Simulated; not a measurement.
What PBE and r²SCAN cost for TaNi

The system is a crystal of composition TaNi. A run at the r²SCAN level (2 atoms, 14×14×14 k mesh) took 9.5 s, on 1 thread of an Arm Neoverse V1. Every run below took under a minute.

Cell: 2 atoms, space group Pm-3m, edges of 3.077 Å, angles of 90°, 14.57 Å³ per atom. Single points with forces and stress, computed with an electronic-structure code. Settings: a 14×14×14 k mesh. Hardware for each run: 1 thread of an Arm Neoverse V1.

Method  Basis        Gap (eV)  Pressure (GPa)  Wall time  Notes
PBE     PAW, 420 eV  none      0.0             20 s       spin-polarised; also populations
r²SCAN  PAW, 500 eV  none      −5.1            9.5 s      no spin polarisation

No cost ratio is given, since the runs differ in settings.

The r²SCAN run was launched with:
    dft run input.yaml --threads 1 --pin off --max-ram 2560MiB --backend cpu --events-out ev --progress --plain --runs-dir out

Each time is the wall time of a single run on a host shared with other jobs, which makes it rough. The times of the program are those of a development build of December 2026. Some runs may not have reached the lowest state. Results belong to these settings; their convergence is not shown here.
